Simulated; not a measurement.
# Timings for C4N4Ni: LDA, CCSD(T) and more

C4N4Ni has 9 atoms, and is taken here with a charge of −2 and with spin multiplicity 1. A run at the CCSD(T)/def2-SVPD level (194 basis functions) finished in 3.9 min, on 4 threads of an Arm Neoverse V2, building on an earlier run.

Neighbour distances: Ni–C 1.88 Å, C–N 1.18 Å. Single points, run with an electronic-structure code. Settings: no search from other starts. Each one ran with 4 threads of an Arm Neoverse V2.

| Method | Basis | Energy (hartree) | Correlation energy (hartree) | HOMO–LUMO gap (eV) | Wall time | Notes |
| --- | --- | --- | --- | --- | --- | --- |
| LDA | def2-TZVPD (344 functions) | −1874.22652 | – | 3.41 | 3.3 s | started from an earlier run |
| revPBE-D4 | def2-TZVPD (344 functions) | −1879.84474 | – | 3.39 | 7.0 s | started from an earlier run |
| r²SCAN-D4 | def2-TZVPD (344 functions) | −1879.77986 | – | 3.69 | 12 s | started from an earlier run |
| HF | STO-3G (58 functions) | −1854.31820 | – | 9.72 | 0.50 s | started from an earlier run |
| B3LYP-D4 | def2-TZVPD (344 functions) | −1880.04504 | – | 5.63 | 11 s | started from an earlier run |
| LC-ωPBE | def2-TZVPD (344 functions) | −1879.48981 | – | 10.70 | 7.5 s | started from an earlier run |
| PBE0-D4 | cc-pVTZ (308 functions) | −1879.30391 | – | – | 7.5 s |  |
| B2PLYP | def2-TZVPD (344 functions) | −1879.51046 | – | – | 20 s | 13 frozen orbitals; started from an earlier run |
| MP2 | def2-TZVPD (344 functions) | −1878.29187 | −2.07189 | – | 20 s | 13 frozen orbitals; started from an earlier run |
| RPA@PBE | def2-TZVPD (344 functions) | −1879.05605 | −3.05155 | – | 19 s | 13 frozen orbitals; started from an earlier run |
| CCSD(T) | def2-SVPD (194 functions) | −1877.32860 | −1.73536 | – | 3.9 min | 13 frozen orbitals; started from an earlier run |

No ratio to LDA/def2-TZVPD is drawn for the higher levels, because of different settings or a start from an earlier run. The highest filled level lies above zero in at least one run, where the extra charge is then held only by the finite basis.

The CCSD(T)/def2-SVPD run was launched with `dft run in.yaml --threads 4 --pin off --events-out ev --progress --plain --max-ram 8704MiB`.

Times are wall-clock times, each measured once on a host shared with other jobs, which makes it rough. The program was a development build of December 2026, and later builds may differ in speed. Results belong to these settings; their convergence is not shown here.
